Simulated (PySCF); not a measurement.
How long does PBE0 take for C8H12?

C8H12 (SMILES C=CC(=C)C(=C)CC) has 20 atoms, and is taken here as neutral and with spin multiplicity 1. A TDDFT calculation at the PBE0/def2-SVPD level (256 basis functions) needed 47 s in PySCF, on 1 thread of an AMD EPYC 7B13 (Zen 3). Every run below took under a minute.

Neighbour distances: C–C 1.32 to 1.53 Å, C–H 1.08 to 1.09 Å. TDDFT calculations with polarisability, run with PySCF 2.14.0 (with in-house routines). Settings: def2-SVPD (256 functions); density fitting. Hardware for each run: 1 thread of an AMD EPYC 7B13 (Zen 3).

Method  Lowest singlet excitation (eV)  HOMO–LUMO gap (eV)  Wall time  Notes
KT2     4.47                            3.81                55 s       3 singlets; Tamm–Dancoff
PBE0    5.10                            5.70                47 s       6 singlets and 2 triplets; also fields on a grid

No cost ratio is given, since the runs differ in settings.

Each time is the wall time of a single run on a host shared with other jobs, which makes it rough. Results belong to these settings; their convergence is not shown here.
